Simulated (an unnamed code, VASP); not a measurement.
# Timings for Hf3GeO8: PBE, HSE06 and more

The system is a crystal of composition Hf3GeO8. A run at the HSE06 level (12 atoms, 4×2×4 k mesh) finished in 58 s in the unnamed code, on one NVIDIA H100 GPU and 2 threads of an AMD EPYC 7R13 (Zen 3).

Cell: 12 atoms, space group Pmm2, edges of 3.498, 7.053 and 5.332 Å, angles of 90°, 10.96 Å³ per atom. Single points with forces, stress and bands on a path, computed with the unnamed code. Settings: no spin polarisation. Each one ran with one NVIDIA H100 GPU and 2 threads of an AMD EPYC 7R13 (Zen 3).
- PBE (plane waves to 420 eV with PAW; 8×4×6 mesh): 8.3 s; gap 2.14 eV, pressure 6.6 GPa, largest force 0.376 eV/Å
- r²SCAN (plane waves to 500 eV with PAW; 8×4×6 mesh): 5.7 s; gap 2.65 eV, pressure 0.0 GPa, largest force 0.002 eV/Å
- HSE06 (plane waves to 420 eV with PAW; 4×2×4 mesh): 58 s; gap 3.67 eV, pressure −0.4 GPa, largest force 0.124 eV/Å
- PBE0 (plane waves to 420 eV with PAW; 4×2×4 mesh): 51 s; gap 4.40 eV, pressure −0.4 GPa, largest force 0.125 eV/Å

No ratio to PBE is drawn for r²SCAN, HSE06 or PBE0, since the runs differ in settings.

Starting cell: 12 atoms, space group Pmm2, edges of 3.537, 7.111 and 5.392 Å, angles of 90°, 11.30 Å³ per atom. Relaxations of cell and atoms, run with VASP 6.6.1. Settings: a 6×4×4 k mesh; no spin polarisation.
- PBEsol (plane waves to 600 eV with PAW (Ge_d, Hf_pv, O)): relaxed volume 10.70 Å³/atom, gap 2.08 eV
- r²SCAN (plane waves to 660 eV with PAW (Ge_d, Hf_pv, O)): relaxed volume 10.82 Å³/atom, gap 2.64 eV

r²SCAN includes a first relaxation with PBE.

Each step of the r²SCAN (VASP) run was launched with `mpirun -np 1 vasp_std > vasp.out`.

Each time is the wall time of a single run on a host shared with other jobs, which makes it rough. Other jobs may have used the GPU too. The times of the unnamed code are those of a development build of December 2026. Gaps are read on the k mesh, which can miss the band edges. The results hold for the settings shown, and need not be converged.
